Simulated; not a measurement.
# How long does r²SCAN take for BSiNH4F3?

BSiNH4F3 (SMILES B[NH2+][Si](F)(F)F) has 10 atoms, and is taken here with a charge of +1 and with spin multiplicity 1. A run at the r²SCAN-D4/def2-SVP level (108 basis functions) needed 2.2 s, on 2 threads of an Intel Xeon Platinum 8375C (Ice Lake). Every run below took under ten seconds.

Neighbour distances include: Si–F 1.56 Å, Si–N 1.84 Å, B–N 1.50 Å, N–H 1.03 Å. Single points, computed with an electronic-structure code. Hardware for each run: 2 threads of an Intel Xeon Platinum 8375C (Ice Lake).

| Method | Basis | Energy (hartree) | HOMO–LUMO gap (eV) | Wall time | Notes |
| --- | --- | --- | --- | --- | --- |
| r²SCAN-D4 | def2-SVP (108 functions) | −670.36546 | 6.43 | 2.2 s | no search from other starts |
| HF | STO-3G (38 functions) | −660.10105 | – | 0.24 s |  |

No ratio is drawn from the two times, since the runs differ in settings.

The r²SCAN-D4/def2-SVP run was launched with `dft run input.yaml --threads 2 --pin off --max-ram 4350MiB --events-out events.jsonl --progress --plain --runs-dir runs`.

Times are wall-clock times, each measured once on a shared host, where other jobs can slow it. The program was a development build of December 2026, and later builds may differ in speed. Unless noted, its times include a search for a lower state from other starts. The results hold for the settings shown, and need not be converged.
